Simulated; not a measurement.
# GeH2Cl2F2: results and run times by method

GeH2Cl2F2 has 7 atoms, and is taken here as neutral and with spin multiplicity 1. A geometry optimisation at the r²SCAN-D4/def2-SVP level (106 basis functions) needed 29 s, on 4 threads of an Arm Neoverse V2.

Neighbour distances at the start: Ge–Cl 2.11 to 2.18 Å, Ge–F 1.71 Å, H–H 0.72 Å. No bond of normal length joins GeCl2F2 and H2, which come within 2.58 Å. Geometry optimisation, computed with an electronic-structure code. Settings: def2-SVP (106 functions). r²SCAN-D4 took 29 s on 4 threads of an Arm Neoverse V2. Result: energy −3197.56640 hartree, dipole 1.10 D.

Neighbour distances at the start: Ge–Cl 2.14 Å, Ge–F 1.71 to 1.74 Å, H–H 0.72 Å. No bond of normal length joins GeCl2F2 and H2, which come within 2.13 Å. Geometry optimisation, computed with an electronic-structure code. Settings: def2-SVP (106 functions). PBE-D4 took 19 s on 2 threads of an Intel Xeon 6975P-C (Granite Rapids). Result: energy −3196.82948 hartree, dipole 1.32 D.

The r²SCAN-D4 run was launched with `dft run input.yaml --threads 4 --pin off --max-ram 5120MiB --backend cpu --events-out ev --progress --plain --runs-dir out`.

Times are wall-clock times, each measured once on a host shared with other jobs, which makes it rough. The program was a development build of December 2026, and later builds may differ in speed. Unless noted, its times include a search for a lower state from other starts. The results hold for the settings shown, and need not be converged.
